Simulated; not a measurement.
# Timings for ZrF4: PBE, PBE0 and more

ZrF4 has 5 atoms, and is taken here with a charge of −1 and with spin multiplicity 2. A run at the PBE0-D4/def2-TZVPD level (200 basis functions) needed 12 s, on 4 threads of an Arm Neoverse V1, building on an earlier run. Every run below took under a minute.

Neighbour distances: Zr–F 1.91 Å. Single points, run with an electronic-structure code. Settings: def2-TZVPD (200 functions); unrestricted; no search from other starts; core potential; started from an earlier run. Each run used 4 threads of an Arm Neoverse V1.
- PBE-D4: 3.8 s; energy −446.60097 hartree
- r²SCAN-D4: 8.5 s; energy −446.81437 hartree
- PBE0-D4: 12 s; energy −446.55380 hartree

No ratio to PBE-D4 is drawn for r²SCAN-D4 or PBE0-D4, because of a start from an earlier run. The highest filled level lies above zero in at least one run, where the extra charge is then held only by the finite basis.

The PBE0-D4 run was launched with `dft run in.yaml --threads 4 --pin off --events-out ev --progress --plain --max-ram 3916MiB`.

Times are wall-clock times, each measured once on a host shared with other jobs, which makes it rough. The times of the program are those of a development build of December 2026. The results hold for the settings shown, and need not be converged.
